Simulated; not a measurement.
# What LDA and CCSD(T) cost for C4H6F2Si

C4H6F2Si (SMILES C=C[Si](F)(F)C=C) has 13 atoms, and is taken here as neutral and with spin multiplicity 1. A run at the CCSD(T)/def2-TZVPP level (312 basis functions) needed 22 min, on 4 threads of an Arm Neoverse V2.

Neighbour distances: Si–F 1.59 Å, Si–C 1.84 Å, C–C 1.33 Å, C–H 1.09 Å. Single points, run with an electronic-structure code. Each one ran with 4 threads of an Arm Neoverse V2.

| Method | Basis | Energy (hartree) | Correlation energy (hartree) | HOMO–LUMO gap (eV) | Dipole (D) | Wall time | Notes |
| --- | --- | --- | --- | --- | --- | --- | --- |
| LDA | def2-TZVPP (312 functions) | −641.58866 | – | 4.94 | – | 1.6 s |  |
| BLYP-D4 | def2-TZVPP (312 functions) | −645.41587 | – | 4.98 | – | 2.6 s |  |
| B97M-V | def2-TZVPP (312 functions) | −645.34351 | – | 5.46 | – | 12 s |  |
| r²SCAN-D4 | def2-TZVPP (312 functions) | −645.28142 | – | 5.42 | 2.17 | 6.0 s | also forces |
| CAM-B3LYP-D4 | def2-TZVPP (312 functions) | −645.36749 | – | 9.59 | – | 4.2 s |  |
| HSE06-D4 | def2-TZVPP (312 functions) | −644.95718 | – | 6.33 | – | 3.9 s |  |
| PBE0-D4 | def2-TZVPP (312 functions) | −644.98158 | – | 7.12 | – | 3.7 s |  |
| B2PLYP | def2-TZVPP (312 functions) | −645.11910 | – | – | – | 7.5 s | 11 frozen orbitals |
| MP2 | def2-QZVPP (592 functions) | −644.43062 | −1.34716 | – | – | 44 s | 11 frozen orbitals |
| RPA@PBE | def2-TZVPP (312 functions) | −644.96580 | −1.98598 | – | – | 9.0 s | 11 frozen orbitals |
| CCSD(T) | def2-TZVPP (312 functions) | −644.39693 | −1.33923 | – | – | 22 min | 11 frozen orbitals |

At the same numerical settings on the same kind of machine, B2PLYP/def2-TZVPP took about 4.8 times as long as LDA/def2-TZVPP, RPA@PBE/def2-TZVPP about 5.8 times and CCSD(T)/def2-TZVPP about 850 times. No ratio to LDA/def2-TZVPP is drawn for r²SCAN-D4/def2-TZVPP or MP2/def2-QZVPP, since the runs differ in settings.

The CCSD(T)/def2-TZVPP run was launched with `dft run in.yaml --threads 4 --pin off --events-out ev --progress --plain --max-ram 11315MiB`.

Each time is the wall time of a single run on a shared host, where other jobs can slow it. The times of the program are those of a development build of December 2026. Unless noted, its times include a search for a lower state from other starts. The results hold for the settings shown, and need not be converged.
